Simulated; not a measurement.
# How long does r²SCAN take for CH6GaSi?

CH6GaSi (SMILES [SiH3][CH][GaH2]) has 9 atoms, and is taken here as neutral and with spin multiplicity 2. A run at the r²SCAN-D4/def2-SVP level (94 basis functions) finished in 1.4 s, on 2 threads of an Intel Xeon 6975P-C (Granite Rapids).

Neighbour distances include: Ga–C 1.98 Å, Si–C 1.87 Å, Ga–H 1.57 to 1.58 Å, Si–H 1.47 Å. Single points, run with an electronic-structure code. Settings: unrestricted. Each run used 2 threads of an Intel Xeon 6975P-C (Granite Rapids).

| Method | Basis | Energy (hartree) | Wall time | Notes |
| --- | --- | --- | --- | --- |
| r²SCAN-D4 | def2-SVP (94 functions) | −2255.54873 | 1.4 s | no search from other starts |
| HF | STO-3G (38 functions) | −2227.44809 | 1.9 s |  |

No ratio is drawn from the two times, since the runs differ in settings. ⟨S²⟩ of the unrestricted determinant reaches 1.56, against 0.75 for a pure spin state.

The r²SCAN-D4/def2-SVP run was launched with `dft run input.yaml --threads 2 --pin off --max-ram 4350MiB --events-out events.jsonl --progress --plain --runs-dir runs`.

Times are wall-clock times, each measured once on a shared host, where other jobs can slow it. The program was a development build of December 2026, and later builds may differ in speed. Unless noted, its times include a search for a lower state from other starts. The results hold for the settings shown, and need not be converged.
